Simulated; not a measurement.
# CAlCl at 14 levels of theory: results, times and hardware

CAlCl has 3 atoms, and is taken here with a charge of +1 and with spin multiplicity 2. A run at the B2PLYP/def2-QZVPP level (197 basis functions) needed 2.3 min, on 1 thread of an Arm Neoverse V2. Every run below took under five minutes.

Neighbour distances: C–Cl 1.65 Å, Al–C 1.95 Å. Single points, computed with an electronic-structure code.

| Method | Basis | Energy (hartree) | Correlation energy (hartree) | Wall time | Hardware | Notes |
| --- | --- | --- | --- | --- | --- | --- |
| BLYP | def2-QZVPP (197 functions) | −740.36563 | – | 78 s | 1 thread, Arm Neoverse V2 | unrestricted |
| PBE | def2-QZVPP (197 functions) | −739.98946 | – | 70 s | 1 thread, Arm Neoverse V2 | unrestricted |
| B97M-V | def2-QZVPP (197 functions) | −740.17309 | – | 3.6 min | 1 thread, Arm Neoverse V2 | unrestricted |
| r²SCAN | def2-QZVPP (197 functions) | −740.27258 | – | 2.9 min | 1 thread, Arm Neoverse V2 | unrestricted |
| HF | def2-QZVPP (197 functions) | −738.94956 | – | 46 s | 1 thread, Arm Neoverse V2 | unrestricted |
| B3LYP | def2-QZVPP (197 functions) | −740.38956 | – | 1.7 min | 1 thread, Arm Neoverse V2 | unrestricted |
| PBE0 | def2-QZVPP (197 functions) | −740.03621 | – | 1.7 min | 1 thread, Arm Neoverse V2 | unrestricted |
| ωB97M-V | def2-QZVPP (197 functions) | −740.30026 | – | 2.4 min | 1 thread, Arm Neoverse V2 | unrestricted |
| B2PLYP | def2-QZVPP (197 functions) | −740.07900 | – | 2.3 min | 1 thread, Arm Neoverse V2 | 11 frozen orbitals; unrestricted |
| MP2 | cc-pVDZ (50 functions) | −739.14576 | −0.24379 | 3.5 s | 1 thread, Arm Neoverse V1 | 11 frozen orbitals; unrestricted; also forces |
| RPA@PBE | cc-pVDZ (50 functions) | −739.34118 | −0.48549 | 24 s | 1 thread, Arm Neoverse V1 | 11 frozen orbitals; unrestricted |
| FIC-NEVPT4(SD)(7,6) | STO-3G (23 functions) | −730.78098 | – | 3.5 s | 1 thread, Arm Neoverse V1 | restricted open-shell |
| CCSD(T) | cc-pVDZ (50 functions) | −739.20465 | −0.32155 | 11 s | 1 thread, Arm Neoverse V1 | 11 frozen orbitals; restricted open-shell; also forces |
| CCSDT(Q) | cc-pVDZ (50 functions) | −739.20683 | −0.32372 | 53 s | 1 thread, Arm Neoverse V1 | 11 frozen orbitals; restricted open-shell |

No ratio to PBE/def2-QZVPP is drawn for the higher levels, because of different hardware or settings or searches for a lower state. ⟨S²⟩ of the unrestricted determinant reaches 1.78, against 0.75 for a pure spin state. CCSDT(Q)/cc-pVDZ lies 2.18 millihartree below CCSD(T)/cc-pVDZ.

The B2PLYP/def2-QZVPP run was launched with `dft run in.yaml --threads 1 --pin off --events-out ev --progress --plain --max-ram 2393MiB`.

Times are wall-clock times, each measured once on a shared host, where other jobs can slow it. The program was a development build of December 2026, and later builds may differ in speed. Unless noted, its times include a search for a lower state from other starts. The results hold for the settings shown, and need not be converged.
